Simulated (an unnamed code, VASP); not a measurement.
# How long does HSE06 take for Sn2Ge6?

The system is an interface cell of composition Sn2Ge6. A run at the HSE06 level (8 atoms, 4×4×1 k mesh) took 44 s in the unnamed code, on one NVIDIA H100 GPU and 2 threads of an AMD EPYC 7R13 (Zen 3).

Cell: 8 atoms, edges of 4.624, 4.624 and 10.310 Å, angles of 90°. Single points with forces, populations and analysis of states, run with the unnamed code. Settings: a 4×4×1 k mesh; no spin polarisation. Hardware for each run: one NVIDIA H100 GPU and 2 threads of an AMD EPYC 7R13 (Zen 3).
- r²SCAN (plane waves to 500 eV with PAW): 5.2 s; no gap, largest force 0.112 eV/Å
- HSE06 (plane waves to 420 eV with PAW; also fields on a grid): 44 s; no gap, largest force 0.059 eV/Å

No ratio is drawn from the two times, since the runs differ in settings.

The cell is the same as above. Single points with forces and stress, run with VASP 6.6.1. Settings: no spin polarisation. Each run used 1 MPI rank on an AMD EPYC (Zen 5).
- PBEsol (plane waves to 410 eV with PAW (Ge_d, Sn_d); 6×6×2 mesh): no gap, largest force 0.012 eV/Å
- r²SCAN (plane waves to 450 eV with PAW (Ge_d, Sn_d); 4×4×1 mesh): no gap, largest force 0.103 eV/Å

The HSE06 run was launched with `dft run in.yaml --threads 2 --pin off --max-ram 20900MiB --runs-dir r --events-out ev --progress --plain --backend cuda --devices 0, --max-vram 18GiB`.

Times are wall-clock times, each measured once on a host shared with other jobs, which makes it rough. Other jobs may have used the GPU too. The times of the unnamed code are those of a development build of December 2026. The 4×4×1 mesh is coarse, and a denser one would cost more. Results belong to these settings; their convergence is not shown here.
